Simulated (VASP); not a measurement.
# IrBi: results and run times by method

The system is a crystal of composition IrBi. A run at the r²SCAN level (2 atoms, 10×10×10 k mesh) finished in 89 s in VASP, with 1 MPI rank on an Intel Xeon 6975P-C (Granite Rapids). Every run below took under five minutes.

Cell: 2 atoms, space group F-43m, edges of 4.338 Å, angles of 60°, 28.86 Å³ per atom. Single points, run with VASP 6.6.1. Settings: a 10×10×10 k mesh; no spin polarisation.
- LDA (plane waves to 500 eV with PAW (Bi_d, Ir)): 19 s with 1 MPI rank on an AMD EPYC 9R45 (Zen 5); no gap, pressure −5.4 GPa
- PBE (plane waves to 500 eV with PAW (Bi_d, Ir)): 20 s with 1 MPI rank on an AMD EPYC 9R45 (Zen 5); no gap, pressure 0.1 GPa
- r²SCAN (plane waves to 550 eV with PAW (Bi_d, Ir)): 89 s with 1 MPI rank on an Intel Xeon 6975P-C (Granite Rapids); no gap, pressure −2.2 GPa

No ratio to PBE is drawn for r²SCAN, since the runs differ in hardware and settings. The time of r²SCAN includes a first step with PBE, which took 21 s.

Each step of the r²SCAN run was launched with `mpirun -np 1 vasp_std > vasp.out`.

Each time is the wall time of a single run on a shared host, where other jobs can slow it. Results belong to these settings; their convergence is not shown here.
